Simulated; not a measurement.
# Timings for C2H8SiSn: r²SCAN and PBE0

C2H8SiSn (SMILES C[SiH](C)[SnH]) has 12 atoms, and is taken here as neutral and with spin multiplicity 3, which need not be its ground state. A run at the PBE0/def2-TZVPD level (245 basis functions) finished in 19 s, on 2 threads of an Arm Neoverse V2.

Neighbour distances include: Sn–Si 2.67 Å, Si–C 1.90 Å, Sn–H 1.80 Å, Si–H 1.52 Å. Single point, run with an electronic-structure code. Settings: def2-TZVPD (245 functions); unrestricted; core potential. PBE0 took 19 s on 2 threads of an Arm Neoverse V2. Result: energy −584.59302 hartree.

Another geometry was used too. Neighbour distances include: Sn–Si 2.63 Å, Si–C 1.92 Å, Sn–H 1.79 Å, Si–H 1.48 Å. Single point, run with an electronic-structure code. Settings: def2-SVP (112 functions); unrestricted; no search from other starts; core potential. r²SCAN-D4 took 4.5 s on 2 threads of an Arm Neoverse V2. Result: energy −584.61537 hartree.

The PBE0/def2-TZVPD run was launched with `dft run input.yaml --threads 2 --pin off --max-ram 4350MiB --events-out events.jsonl --progress --plain --runs-dir runs`.

Times are wall-clock times, each measured once on a host shared with other jobs, which makes it rough. The times of the program are those of a development build of December 2026. Unless noted, its times include a search for a lower state from other starts. The results hold for the settings shown, and need not be converged.
